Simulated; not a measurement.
# How long does B2PLYP take for C3H9In?

C3H9In has 13 atoms, and is taken here with a charge of −1 and with spin multiplicity 2. A run at the B2PLYP/def2-mTZVPP level (138 basis functions) took 18 s, on 4 threads of an AMD EPYC 7R43 (Zen 3).

Neighbour distances: In–C 2.19 Å, C–H 1.10 Å. Single point, computed with an electronic-structure code. Settings: def2-TZVPD (248 functions); unrestricted; no search from other starts; core potential. PBE0 took 25 s on 2 threads of an Arm Neoverse V1. Result: energy −309.73021 hartree.

Another geometry was used too. Neighbour distances: In–C 2.18 Å, C–H 1.10 Å. Single point with forces, run with an electronic-structure code. Settings: def2-mTZVPP (138 functions); unrestricted; core potential. B2PLYP (7 frozen orbitals) took 18 s on 4 threads of an AMD EPYC 7R43 (Zen 3). Result: energy −309.45306 hartree.

The B2PLYP/def2-mTZVPP run was launched with `dft run in.yaml --threads 4 --pin off --events-out ev --progress --plain --max-ram 3916MiB`.

Times are wall-clock times, each measured once on a shared host, where other jobs can slow it. The program was a development build of December 2026, and later builds may differ in speed. Unless noted, its times include a search for a lower state from other starts. Results belong to these settings; their convergence is not shown here.
